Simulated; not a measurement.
# The cost of calculations on C2H7AlTe

C2H7AlTe (SMILES [CH3][Al]([CH3])[TeH]) has 11 atoms, and is taken here as neutral and with spin multiplicity 1. A run at the CCSD(T)/def2-TZVPP level (252 basis functions) finished in 3.0 min, on 4 threads of an Arm Neoverse V1.

Neighbour distances: Al–Te 2.54 Å, Al–C 1.95 Å, Te–H 1.66 Å, C–H 1.09 to 1.10 Å. Single points, computed with an electronic-structure code. Settings: core potential. Each one ran with 4 threads of an Arm Neoverse V1.

| Method | Basis | Energy (hartree) | Correlation energy (hartree) | HOMO–LUMO gap (eV) | Dipole (D) | Wall time | Notes |
| --- | --- | --- | --- | --- | --- | --- | --- |
| BLYP-D4 | def2-TZVPP (252 functions) | −590.88216 | – | 4.02 | – | 2.1 s |  |
| revPBE-D4 | def2-TZVPP (252 functions) | −590.95711 | – | 4.11 | – | 2.0 s |  |
| B97M-V | def2-TZVPP (252 functions) | −590.90370 | – | 4.50 | – | 9.5 s |  |
| r²SCAN-D4 | def2-TZVPP (252 functions) | −590.99872 | – | 4.60 | 1.52 | 4.5 s | also forces |
| HF | def2-mTZVPP (131 functions) | −588.80659 | – | – | – | 0.85 s |  |
| HSE06-D4 | def2-TZVPP (252 functions) | −590.75806 | – | 5.02 | – | 3.2 s |  |
| PBE0-D4 | def2-TZVPP (252 functions) | −590.77164 | – | 5.77 | – | 3.0 s |  |
| r²SCANh-D4 | def2-TZVPP (252 functions) | −590.98354 | – | 5.20 | – | 4.8 s |  |
| PBE-QIDH | def2-TZVPP (252 functions) | −590.50350 | – | – | – | 5.5 s | 11 frozen orbitals |
| MP2 | def2-QZVPP (476 functions) | −589.92906 | −1.09388 | – | – | 20 s | 11 frozen orbitals |
| RPA@PBE | def2-TZVPP (252 functions) | −590.14947 | −1.37106 | – | – | 6.5 s | 11 frozen orbitals |
| CCSD(T) | def2-TZVPP (252 functions) | −589.77336 | −0.95059 | – | – | 3.0 min | 11 frozen orbitals |

At the same numerical settings on the same kind of machine, PBE-QIDH/def2-TZVPP took about 2.7 times as long as BLYP-D4/def2-TZVPP, RPA@PBE/def2-TZVPP about 3.2 times and CCSD(T)/def2-TZVPP about 86 times. No ratio to BLYP-D4/def2-TZVPP is drawn for r²SCAN-D4/def2-TZVPP or MP2/def2-QZVPP, since the runs differ in settings.

The CCSD(T)/def2-TZVPP run was launched with `dft run in.yaml --threads 4 --pin off --events-out ev --progress --plain --max-ram 10444MiB`.

Each time is the wall time of a single run on a host shared with other jobs, which makes it rough. The program was a development build of December 2026, and later builds may differ in speed. Unless noted, its times include a search for a lower state from other starts. Results belong to these settings; their convergence is not shown here.
